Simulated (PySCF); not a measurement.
# Timings for C3H12AsBO: BHandHLYP, PBE0 and more

C3H12AsBO has 18 atoms, and is taken here as neutral and with spin multiplicity 1. An NMR calculation at the PBE0/pcSseg-1 level (186 basis functions) needed 45 s in PySCF, on 1 thread of an Arm Neoverse N1. Every run below took under a minute.

Neighbour distances include: C–O 1.42 Å, B–O 1.32 Å, C–C 1.53 Å, As–H 1.49 to 1.51 Å. No bond of normal length joins C3H9BO and AsH3, which come within 2.83 Å. NMR calculations with field gradients, run with PySCF 2.14.0 (with in-house routines). Settings: density fitting. Each run used 1 thread of an Arm Neoverse N1.
- BHandHLYP (pcseg-1, 157 functions; also fields on a grid): 46 s; mean C shielding 150.7 ppm, mean H shielding 29.55 ppm, HOMO–LUMO gap 9.11 eV
- PBE0 (pcSseg-1, 186 functions): 45 s; mean C shielding 141.1 ppm, mean H shielding 29.19 ppm, HOMO–LUMO gap 7.08 eV
- WP04 (pcSseg-1, 186 functions): 34 s; mean C shielding 128.6 ppm, mean H shielding 29.73 ppm, HOMO–LUMO gap 6.42 eV

No ratio to BHandHLYP/pcseg-1 is drawn for PBE0/pcSseg-1 or WP04/pcSseg-1, since the runs differ in settings.

Each time is the wall time of a single run on a shared host, where other jobs can slow it. Results belong to these settings; their convergence is not shown here.
